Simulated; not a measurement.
# The cost of calculations on C2H10B3N3

C2H10B3N3 (SMILES CCB1NBNBN1) has 18 atoms, and is taken here as neutral and with spin multiplicity 1. A run at the CCSD(T)/def2-SVP level (162 basis functions) needed 57 s, on 4 threads of an Arm Neoverse V1. Every run below took under a minute.

Neighbour distances include: C–C 1.54 Å, B–N 1.43 to 1.44 Å, B–C 1.58 Å, N–H 1.01 Å. Single points, run with an electronic-structure code. Hardware for each run: 4 threads of an Arm Neoverse V1.

| Method | Basis | Energy (hartree) | Correlation energy (hartree) | Wall time | Notes |
| --- | --- | --- | --- | --- | --- |
| MP2 | def2-TZVPP (388 functions) | −320.61142 | −1.25460 | 11 s | 8 frozen orbitals |
| CCSD(T) | def2-SVP (162 functions) | −320.13765 | −1.13139 | 57 s | 8 frozen orbitals |

No ratio is drawn from the two times, since the runs differ in settings.

Another geometry was used too. Neighbour distances include: C–C 1.53 Å, B–N 1.42 Å, B–C 1.60 Å, N–H 1.01 Å. Single point, run with an electronic-structure code. Settings: def2-SVP (162 functions); no search from other starts. r²SCAN-D4 took 2.5 s on 4 threads of an Arm Neoverse V1. Result: energy −320.87594 hartree.

The CCSD(T)/def2-SVP run was launched with `dft run input.yaml --threads 4 --pin off --max-ram 7830MiB --events-out events.jsonl --progress --plain --runs-dir runs`.

Each time is the wall time of a single run on a shared host, where other jobs can slow it. The program was a development build of December 2026, and later builds may differ in speed. Unless noted, its times include a search for a lower state from other starts. Results belong to these settings; their convergence is not shown here.
